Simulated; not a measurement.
# The cost of calculations on GaSi15C15

The system is a supercell of composition GaSi15C15 with a charge of −2 per cell. A run at the HSE06 level (31 atoms, 1×1×1 shifted k mesh) took 19 s, on 8 threads of an Intel Xeon 6975P-C (Granite Rapids), building on an earlier run. Every run below took under a minute.

Cell: 31 atoms, edges of 6.188, 6.188 and 10.129 Å, angles of 90°, 90° and 120°, 10.83 Å³ per atom. Single points with forces, computed with an electronic-structure code. Settings: a 1×1×1 shifted k mesh; spin-polarised; total moment held. Each run used 8 threads of an Intel Xeon 6975P-C (Granite Rapids).

| Method | Basis | Gap (eV) | Largest force (eV/Å) | Net moment (μB) | Wall time | Notes |
| --- | --- | --- | --- | --- | --- | --- |
| PBE | PAW (an earlier set), 550 eV | 0.46 | 0.015 | 1.00 | 2.7 s |  |
| r²SCAN | PAW (an earlier set), 500 eV | 0.82 | 0.219 | 1.00 | 4.0 s |  |
| HSE06 | PAW (an earlier set), 420 eV | – | 0.237 | – | 19 s | started from an earlier run; also populations, field gradients and analysis of states |

No ratio to PBE is drawn for r²SCAN or HSE06, since the runs differ in settings. At one k point in this cell, the results of HSE06 may be off.

The HSE06 run was launched with `dft run input.yaml --threads 8 --pin off --max-ram 18841MiB --backend cpu --events-out ev --progress --plain --runs-dir out`.

Times are wall-clock times, each measured once on a shared host, where other jobs can slow it. The times of the program are those of a development build of December 2026. With spin, its times can include a search for a lower state. Gaps lie between the cell's highest filled and lowest empty level on the k mesh. The 1×1×1 mesh is coarse, and a denser one would cost more. Results belong to these settings; their convergence is not shown here.
